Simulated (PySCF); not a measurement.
What LDA and PBE0 cost for CH5SSeSi

CH5SSeSi (SMILES [SiH3]SC[Se-]) has 9 atoms, and is taken here with a charge of −1 and with spin multiplicity 1. An NMR calculation at the PBE0/pcSseg-1 level (131 basis functions) took 13 s in PySCF, on 1 thread of an Arm Neoverse V1. Every run below took under a minute.

Neighbour distances include: C–Se 1.94 Å, Si–S 2.13 Å, C–S 1.82 Å, Si–H 1.45 to 1.47 Å. NMR calculations with field gradients and a triplet excitation, run with PySCF 2.14.0 (with in-house routines). Settings: density fitting. Hardware for each run: 1 thread of an Arm Neoverse V1.

Method  Basis                     Mean C shielding (ppm)  Mean H shielding (ppm)  HOMO–LUMO gap (eV)  Wall time
LDA     6-311G** (144 functions)  145.1                   26.28                   2.46                15 s
PBE0    pcSseg-1 (131 functions)  152.2                   27.11                   4.46                13 s

No ratio is drawn from the two times, since the runs differ in settings.

Each time is the wall time of a single run on a shared host, where other jobs can slow it. The results hold for the settings shown, and need not be converged.
